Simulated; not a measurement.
# MgH2S2 at 4 levels of theory: results, times and hardware

MgH2S2 (SMILES [SH][Mg][SH]) has 5 atoms, and is taken here as neutral and with spin multiplicity 3, which need not be its ground state. A run at the CCSD(T)/def2-TZVP level (118 basis functions) needed 44 s, on 2 threads of an Arm Neoverse V1.

Neighbour distances: Mg–S 2.67 Å, S–H 1.33 Å. Single points, run with an electronic-structure code. Settings: unrestricted. Each run used 2 threads of an Arm Neoverse V1.

| Method | Basis | Energy (hartree) | Wall time | Notes |
| --- | --- | --- | --- | --- |
| r²SCAN-D4 | def2-SVP (64 functions) | −997.24950 | 2.5 s | no search from other starts |
| HF | STO-3G (29 functions) | −984.50111 | 0.64 s |  |

No cost ratio is given, since the runs differ in settings.

Another geometry was used too. Neighbour distances: Mg–S 2.52 Å, S–H 1.35 Å. Single point, computed with an electronic-structure code. Settings: def2-TZVP (118 functions); unrestricted. CCSD(T) (11 frozen orbitals) took 44 s on 2 threads of an Arm Neoverse V1. Result: energy −996.45874 hartree, correlation energy −0.59221 hartree.

Another geometry was used too. Neighbour distances: Mg–S 2.28 Å, S–H 1.35 Å. Single point with forces, computed with an electronic-structure code. Settings: def2-mTZVPP (78 functions); unrestricted. ωB97X took 7.0 s on 4 threads of an Arm Neoverse V1. Result: energy −997.56577 hartree, dipole 7.53 D.

The CCSD(T)/def2-TZVP run was launched with `dft run input.yaml --threads 2 --pin off --max-ram 5220MiB --events-out events.jsonl --progress --plain --runs-dir runs`.

Times are wall-clock times, each measured once on a host shared with other jobs, which makes it rough. The times of the program are those of a development build of December 2026. Unless noted, its times include a search for a lower state from other starts. The results hold for the settings shown, and need not be converged.
